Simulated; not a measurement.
# What PBE and CCSDT(Q) cost for GeSiHO

GeSiHO has 4 atoms, and is taken here as neutral and with spin multiplicity 6, which need not be its ground state. A run at the CCSDT(Q)/cc-pVDZ level (64 basis functions) finished in 1.9 min, on 1 thread of an Arm Neoverse V1. Every run below took under five minutes.

Neighbour distances: Ge–Si 2.36 Å, Ge–O 1.66 Å, Ge–H 1.55 Å. Single points, run with an electronic-structure code. Settings: cc-pVDZ (64 functions). Each one ran with 1 thread of an Arm Neoverse V1.

| Method | Energy (hartree) | Correlation energy (hartree) | Wall time | Notes |
| --- | --- | --- | --- | --- |
| BLYP | −2442.04486 | – | 15 s | unrestricted |
| PBE | −2441.46596 | – | 13 s | unrestricted |
| r²SCAN | −2441.94237 | – | 24 s | unrestricted |
| HF | −2439.51311 | – | 6.0 s | unrestricted |
| B3LYP | −2442.06076 | – | 6.5 s | unrestricted |
| PBE0 | −2441.54823 | – | 6.5 s | unrestricted |
| ωB97M-V | −2441.84028 | – | 28 s | unrestricted |
| B2PLYP | −2441.39376 | – | 9.5 s | 20 frozen orbitals; unrestricted |
| RPA@PBE | −2439.95078 | −0.49485 | 21 s | 20 frozen orbitals; unrestricted |
| MRCISD+Q(13,11) | −2439.80938 | – | 56 s | frozen core; restricted open-shell |
| CCSD(T) | −2439.81365 | −0.30055 | 26 s | 20 frozen orbitals; unrestricted |
| CCSDT(Q) | −2439.81598 | −0.30286 | 1.9 min | 20 frozen orbitals; unrestricted |

No ratio to PBE is drawn for the higher levels, because of different settings or searches for a lower state. CCSDT(Q) lies 2.33 millihartree below CCSD(T).

The CCSDT(Q) run was launched with `dft run in.yaml --threads 1 --pin off --events-out ev --progress --plain --max-ram 2393MiB`.

Each time is the wall time of a single run on a host shared with other jobs, which makes it rough. The times of the program are those of a development build of December 2026. Unless noted, its times include a search for a lower state from other starts. The results hold for the settings shown, and need not be converged.
